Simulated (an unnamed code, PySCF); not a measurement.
# C5H9FS2 at 4 levels of theory: results, times and hardware

C5H9FS2 (SMILES CCC1SCSC1F) has 17 atoms, and is taken here as neutral and with spin multiplicity 1. A run at the CCSD(T)/def2-SVP level (165 basis functions) took 70 s in the unnamed code, on 4 threads of an Arm Neoverse V1.

Neighbour distances: C–S 1.82 to 1.85 Å, C–F 1.38 Å, C–C 1.53 Å, C–H 1.11 Å. Single points, run with the unnamed code. Each run used 4 threads of an Arm Neoverse V1.
- MP2 (def2-TZVPP, 396 functions; 16 frozen orbitals): 16 s; energy −1090.66074 hartree, correlation energy −1.45643 hartree
- CCSD(T) (def2-SVP, 165 functions; 16 frozen orbitals): 70 s; energy −1089.85625 hartree, correlation energy −1.26934 hartree

No cost ratio is given, since the runs differ in settings.

Another geometry was used too. Neighbour distances: C–S 1.81 to 1.85 Å, C–F 1.37 Å, C–C 1.52 to 1.53 Å, C–H 1.09 Å. NMR calculation with field gradients, computed with PySCF 2.14.0 (with in-house routines). Settings: IGLO-II (256 functions); density fitting; PBE0. Result: mean C shielding 134.0 ppm, mean H shielding 29.40 ppm, HOMO–LUMO gap 6.54 eV.

Another geometry was used too. Neighbour distances: C–S 1.81 to 1.84 Å, C–F 1.37 Å, C–C 1.52 to 1.53 Å, C–H 1.09 Å. Single point, computed with the unnamed code. Settings: def2-SVP (165 functions); no search from other starts. r²SCAN-D4 took 2.6 s on 4 threads of an Arm Neoverse V1. Result: energy −1091.49209 hartree.

The CCSD(T)/def2-SVP run was launched with `dft run input.yaml --threads 4 --pin off --max-ram 7830MiB --events-out events.jsonl --progress --plain --runs-dir runs`.

Times are wall-clock times, each measured once on a shared host, where other jobs can slow it. The times of the unnamed code are those of a development build of December 2026. Unless noted, its times include a search for a lower state from other starts. Results belong to these settings; their convergence is not shown here.
